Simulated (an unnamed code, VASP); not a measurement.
# How long does r²SCAN take for RhAsF6?

The system is a crystal of composition RhAsF6. A relaxation of cell and atoms at the r²SCAN+rVV10 level (8 atoms, 6×6×6 k mesh) took 80 s in the unnamed code, on 4 threads of an AMD EPYC (Zen 3).

Starting cell: 8 atoms, space group R-3m, edges of 4.477 Å, angles of 95.6°, 11.05 Å³ per atom. Relaxation of cell and atoms, computed with the unnamed code. Further output: fields on a grid. Settings: plane waves to 500 eV with PAW; a 6×6×6 k mesh; no spin polarisation. r²SCAN+rVV10 took 80 s on 4 threads of an AMD EPYC (Zen 3). Result: relaxed volume 10.96 Å³/atom, gap 0.81 eV.

The cell is the same as at the start above. Single point with forces and stress, run with VASP 6.6.1. Settings: plane waves to 600 eV with PAW (As, F, Rh_pv); a 6×6×6 k mesh; no spin polarisation; PBEsol. Result: gap 0.56 eV, pressure −0.3 GPa, largest force 0.059 eV/Å.

The r²SCAN+rVV10 run was launched with `dft run input.yaml --threads 4 --pin off --max-ram 4608MiB --backend cpu --events-out ev --progress --plain --runs-dir out`.

Times are wall-clock times, each measured once on a shared host, where other jobs can slow it. The times of the unnamed code are those of a development build of December 2026. Gaps are read on the k mesh, which can miss the band edges. The results hold for the settings shown, and need not be converged.
